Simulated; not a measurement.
Timings for CH4N2S: BHLYP and B3LYP

CH4N2S (SMILES NC(N)=S) has 8 atoms, and is taken here as neutral and with spin multiplicity 3, which need not be its ground state. A run at the B3LYP-D4/def2-TZVP level (154 basis functions) took 8.8 s, on 4 threads of an Intel Xeon at 2.7 GHz. Every run below took under a minute.

Neighbour distances: C–S 1.66 Å, C–N 1.36 Å, N–H 1.01 Å. Single point with forces, computed with an electronic-structure code. Settings: def2-TZVP (154 functions); unrestricted. B3LYP-D4 took 8.8 s on 4 threads of an Intel Xeon at 2.7 GHz. Result: energy −548.18650 hartree, dipole 2.47 D.

Another geometry was used too. Neighbour distances: C–S 1.59 Å, C–N 1.23 to 1.27 Å, N–H 0.91 to 1.16 Å. The geometry need not be a minimum. Single point with forces, run with an electronic-structure code. Settings: 6-31++G** (100 functions); restricted open-shell; density fitting. BHLYP took 13 s on 2 threads of an Arm Neoverse V1. Result: energy −547.90323 hartree, dipole 1.58 D.

The B3LYP-D4/def2-TZVP run was launched with:
    dft run input.yaml --threads 4 --pin off --max-ram 11264MiB --backend cpu --events-out ev --progress --plain --runs-dir out

Times are wall-clock times, each measured once on a host shared with other jobs, which makes it rough. The program was a development build of December 2026, and later builds may differ in speed. Unless noted, its times include a search for a lower state from other starts. The results hold for the settings shown, and need not be converged.
